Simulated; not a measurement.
# C3H11GeNO3: results and run times by method

C3H11GeNO3 has 19 atoms, and is taken here with a charge of −1 and with spin multiplicity 2. A run at the ωB97X-V/def2-TZVPP level (419 basis functions) finished in 16 s, on one NVIDIA H100 GPU and 4 threads of an AMD EPYC 7R13 (Zen 3). Every run below took under a minute.

Neighbour distances include: Ge–O 1.75 to 1.77 Å, Ge–N 1.81 Å, C–O 1.41 Å, N–H 1.01 Å. Single points with forces, run with an electronic-structure code. Settings: unrestricted.
- BLYP (STO-3G, 64 functions; density fitting): 2.2 s on 4 threads of an AMD EPYC 7R13 (Zen 3); energy −2448.59510 hartree
- ωB97X-V (def2-TZVPP, 419 functions): 16 s on one NVIDIA H100 GPU and 4 threads of an AMD EPYC 7R13 (Zen 3); energy −2478.20874 hartree

No cost ratio is given, since the runs differ in hardware and settings.

The ωB97X-V/def2-TZVPP run was launched with `dft run in.yaml --threads 4 --pin off --events-out ev --progress --plain --max-ram 66560MiB --backend cuda --devices 0, --max-vram 37GiB`.

Times are wall-clock times, each measured once on a shared host, where other jobs can slow it. Other jobs may have used the GPU too. The times of the program are those of a development build of December 2026. Unless noted, its times include a search for a lower state from other starts. The results hold for the settings shown, and need not be converged.
